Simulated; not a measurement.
Mg5H6: results and run times by method

Mg5H6 has 11 atoms, and is taken here as neutral and with spin multiplicity 1. A run at the CCSD(T)/def2-TZVP level (196 basis functions) took 3.8 min, on 4 threads of an Arm Neoverse V2, building on an earlier run. Every run below took under five minutes.

Neighbour distances: Mg–Mg 2.83 to 3.02 Å, Mg–H 1.72 to 2.15 Å. Single points, computed with an electronic-structure code. Settings: def2-TZVP (196 functions); no search from other starts; started from an earlier run. Hardware for each run: 4 threads of an Arm Neoverse V2.

Method     Energy (hartree)  Correlation energy (hartree)  HOMO–LUMO gap (eV)  Dipole (D)  Wall time  Notes
PBE-D4     −1003.34853       –                             1.40                5.18        2.5 s      also forces
revPBE-D4  −1003.78499       –                             1.42                –           2.2 s
r²SCAN-D4  −1003.83708       –                             1.61                –           4.7 s
BHLYP-D4   −1003.98285       –                             3.67                –           3.3 s
PBE0-D4    −1003.44877       –                             2.55                –           3.8 s
ωB97X-V    −1003.79410       –                             5.75                –           9.5 s
RPA@PBE    −1003.16837       −1.71990                      –                   –           5.5 s      5 frozen orbitals
CCSD(T)    −1002.63950       −1.13942                      –                   –           3.8 min    5 frozen orbitals

No ratio to PBE-D4 is drawn for the higher levels, since the runs differ in settings.

The CCSD(T) run was launched with:
    dft run in.yaml --threads 4 --pin off --events-out ev --progress --plain --max-ram 4787MiB

Times are wall-clock times, each measured once on a host shared with other jobs, which makes it rough. The times of the program are those of a development build of December 2026. The results hold for the settings shown, and need not be converged.
